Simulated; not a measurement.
What PBE and CCSD(T) cost for AlSiH4S

AlSiH4S has 7 atoms, and is taken here with a charge of −1 and with spin multiplicity 1. A run at the CCSD(T)/def2-TZVPPD level (215 basis functions) took 21 s, on 2 threads of an Intel Xeon 6975P-C (Granite Rapids). Every run below took under a minute.

Neighbour distances: Al–Si 2.36 Å, S–H 1.34 to 1.40 Å, Si–H 1.60 Å. No bond of normal length joins AlSiH2 and H2S, which come within 2.60 Å. Single points, computed with an electronic-structure code. Settings: def2-TZVPPD (215 functions). Hardware for each run: 2 threads of an Intel Xeon 6975P-C (Granite Rapids).

Method     Energy (hartree)  Correlation energy (hartree)  HOMO–LUMO gap (eV)  Wall time  Notes
PBE-D4     −932.08452        –                             –                   1.4 s
r²SCAN-D4  −932.44871        –                             –                   2.3 s
B3LYP-D4   −932.60870        –                             –                   2.1 s
PBE0-D4    −932.16105        –                             3.08                2.0 s
ωB97M-V    −932.45783        –                             –                   5.5 s
CCSD(T)    −931.17186        −0.48966                      –                   21 s       15 frozen orbitals

With matching settings and hardware, r²SCAN-D4 took about 1.6 times as long as PBE-D4, ωB97M-V about 3.9 times and CCSD(T) about 15 times.

The CCSD(T) run was launched with:
    dft run in.yaml --threads 2 --pin off --events-out ev --progress --plain --max-ram 4352MiB

Each time is the wall time of a single run on a host shared with other jobs, which makes it rough. The times of the program are those of a development build of December 2026. Unless noted, its times include a search for a lower state from other starts. Results belong to these settings; their convergence is not shown here.
